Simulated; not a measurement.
# The cost of calculations on C7H9F

C7H9F (SMILES FCC1=CC=CCC1) has 17 atoms, and is taken here as neutral and with spin multiplicity 1. A run at the CCSD(T)/def2-SVP level (157 basis functions) finished in 53 s, on 4 threads of an Arm Neoverse V1. Every run below took under a minute.

Neighbour distances: C–F 1.39 Å, C–C 1.35 to 1.54 Å, C–H 1.09 to 1.11 Å. Single points, run with an electronic-structure code. Each one ran with 4 threads of an Arm Neoverse V1.
- MP2 (def2-TZVPP, 374 functions; 8 frozen orbitals): 14 s; energy −371.24804 hartree, correlation energy −1.38767 hartree
- CCSD(T) (def2-SVP, 157 functions; 8 frozen orbitals): 53 s; energy −370.67409 hartree, correlation energy −1.23145 hartree

No cost ratio is given, since the runs differ in settings.

Another geometry was used too. Neighbour distances: C–F 1.38 Å, C–C 1.33 to 1.53 Å, C–H 1.08 to 1.10 Å. Single point, computed with an electronic-structure code. Settings: def2-SVP (157 functions); no search from other starts. r²SCAN-D4 took 2.2 s on 4 threads of an Arm Neoverse V1. Result: energy −371.48348 hartree.

The CCSD(T)/def2-SVP run was launched with `dft run input.yaml --threads 4 --pin off --max-ram 7830MiB --events-out events.jsonl --progress --plain --runs-dir runs`.

Each time is the wall time of a single run on a host shared with other jobs, which makes it rough. The program was a development build of December 2026, and later builds may differ in speed. Unless noted, its times include a search for a lower state from other starts. The results hold for the settings shown, and need not be converged.
